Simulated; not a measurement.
# CH7GaGeO: results and run times by method

CH7GaGeO (SMILES [CH3][Ga]([OH])[GeH3]) has 11 atoms, and is taken here as neutral and with spin multiplicity 3, which need not be its ground state. A run at the ωB97/6-31G level (86 basis functions) finished in 10 s, on 4 threads of an Arm Neoverse V1.

Neighbour distances include: Ga–Ge 2.44 Å, Ga–O 1.80 Å, Ga–C 1.97 Å, Ge–H 1.54 Å. Single points, run with an electronic-structure code. Each run used 4 threads of an Arm Neoverse V1.
- SVWN5 (aug-cc-pVTZ, 371 functions; restricted open-shell): 84 s; energy −4112.29079 hartree
- ωB97 (6-31G, 86 functions; unrestricted): 10 s; energy −4118.78226 hartree

No cost ratio is given, since the runs differ in settings.

The ωB97/6-31G run was launched with `dft run in.yaml --threads 4 --pin off --events-out ev --progress --plain --max-ram 10444MiB`.

Each time is the wall time of a single run on a host shared with other jobs, which makes it rough. The program was a development build of December 2026, and later builds may differ in speed. Unless noted, its times include a search for a lower state from other starts. Results belong to these settings; their convergence is not shown here.
